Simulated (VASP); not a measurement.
# Timings for Ru5: RPBE and r²SCAN

The system is a slab of composition Ru5. A run at the r²SCAN level (5 atoms, 15×15×1 k mesh) needed 9.3 min in VASP, with 1 MPI rank on an Intel Xeon.

Cell: 5 atoms, edges of 2.702, 2.702 and 23.532 Å, angles of 90°, 90° and 120°. Single points with forces and stress, computed with VASP 6.6.1. Settings: a 15×15×1 k mesh.
- RPBE (plane waves to 400 eV with PAW (Ru_pv); spin-polarised; also populations): 4.9 min with 1 MPI rank on an AMD EPYC (Zen 5); no gap, largest force 0.542 eV/Å
- r²SCAN (plane waves to 520 eV with PAW (Ru_pv); no spin polarisation): 9.3 min with 1 MPI rank on an Intel Xeon; no gap, largest force 0.094 eV/Å

No ratio is drawn from the two times, since the runs differ in hardware and settings. The time of r²SCAN includes a first step with PBE, which took 2.5 min.

Starting cell: 5 atoms, edges of 2.702, 2.702 and 23.532 Å, angles of 90°, 90° and 120°. Its atoms' positions may differ from those above. Relaxation of the atoms, computed with VASP 6.6.1. Settings: plane waves to 520 eV with PAW (Ru_pv); a 15×15×1 k mesh; no spin polarisation. r²SCAN took 42 min with 1 MPI rank on an Intel Xeon (Emerald Rapids). Result: no gap.

The time of r²SCAN includes a first step with PBE, which took 2.1 min.

Each step of the r²SCAN (single point) run was launched with `mpirun -np 1 vasp_std > vasp.out`.

Each time is the wall time of a single run on a shared host, where other jobs can slow it. The results hold for the settings shown, and need not be converged.
